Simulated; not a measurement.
# What revPBE and B3LYP cost for C2H6F3NSi

C2H6F3NSi (SMILES CN(C)[Si](F)(F)F) has 13 atoms, and is taken here as neutral and with spin multiplicity 3, which need not be its ground state. A run at the B3LYP/STO-3G level (45 basis functions) finished in 2.0 s, on 4 threads of an Arm Neoverse V1. Every run below took under ten seconds.

Neighbour distances: Si–F 1.58 Å, Si–N 1.67 Å, C–N 1.45 Å, C–H 1.09 to 1.10 Å. Single point with forces, computed with an electronic-structure code. Settings: STO-3G (45 functions); unrestricted. B3LYP took 2.0 s on 4 threads of an Arm Neoverse V1. Result: energy −713.94839 hartree, dipole 3.64 D.

Another geometry was used too. Neighbour distances: Si–F 1.52 to 1.62 Å, Si–N 1.72 Å, C–N 1.43 to 1.47 Å, C–H 1.00 to 1.20 Å. The geometry need not be a minimum. Single point with forces, run with an electronic-structure code. Settings: def2-mTZVP (154 functions); unrestricted. revPBE-D4 took 6.0 s on 4 threads of an Arm Neoverse V1. Result: energy −723.56009 hartree, dipole 4.08 D.

The B3LYP/STO-3G run was launched with `dft run in.yaml --threads 4 --pin off --events-out ev --progress --plain --max-ram 11315MiB`.

Each time is the wall time of a single run on a host shared with other jobs, which makes it rough. The program was a development build of December 2026, and later builds may differ in speed. Unless noted, its times include a search for a lower state from other starts. Results belong to these settings; their convergence is not shown here.
